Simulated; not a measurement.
Timings for ScHg: PBE and r²SCAN

The system is a crystal of composition ScHg. A relaxation of cell and atoms at the r²SCAN level (2 atoms, 6×6×6 k mesh) took 20 s, on 1 thread of a virtual AMD Turin (Zen 5).

Starting cell: 2 atoms, space group Fm-3m, edges of 3.918 Å, angles of 60°, 21.26 Å³ per atom. Relaxations of cell and atoms, run with an electronic-structure code. Settings: a 6×6×6 k mesh; no spin polarisation.

Method  Basis        Relaxed volume (Å³/atom)  Gap (eV)  Wall time  Hardware
PBE     PAW, 420 eV  24.77                     none      4.7 s      1 thread, Arm Neoverse V1
r²SCAN  PAW, 500 eV  24.26                     none      20 s       1 thread, virtual AMD Turin (Zen 5)

No ratio is drawn from the two times, since the runs differ in hardware and settings.

The r²SCAN run was launched with:
    dft run input.yaml --threads 1 --pin off --max-ram 3072MiB --backend cpu --events-out ev --progress --plain --runs-dir out

Times are wall-clock times, each measured once on a shared host, where other jobs can slow it. The times of the program are those of a development build of December 2026. The results hold for the settings shown, and need not be converged.
